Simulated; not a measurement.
# The cost of calculations on C2H5AlB

C2H5AlB has 9 atoms, and is taken here with a charge of +1 and with spin multiplicity 1. A run at the r²SCAN-D4/def2-SVP level (85 basis functions) needed 3.6 s, on 2 threads of an Intel Xeon at 2.5 GHz (Skylake/Cascade Lake).

Neighbour distances include: Al–C 2.14 Å, C–C 1.29 Å, B–C 1.38 Å, Al–H 1.53 to 1.55 Å. No bond of normal length joins C2H3AlB, H and H, which come within 0.85 Å. Single points, computed with an electronic-structure code. Hardware for each run: 2 threads of an Intel Xeon at 2.5 GHz (Skylake/Cascade Lake).
- r²SCAN-D4 (def2-SVP, 85 functions; no search from other starts): 3.6 s; energy −345.65480 hartree
- HF (STO-3G, 29 functions): 0.81 s; energy −340.55077 hartree

No cost ratio is given, since the runs differ in settings.

The r²SCAN-D4/def2-SVP run was launched with `dft run input.yaml --threads 2 --pin off --max-ram 4350MiB --events-out events.jsonl --progress --plain --runs-dir runs`.

Each time is the wall time of a single run on a host shared with other jobs, which makes it rough. The times of the program are those of a development build of December 2026. Unless noted, its times include a search for a lower state from other starts. Results belong to these settings; their convergence is not shown here.
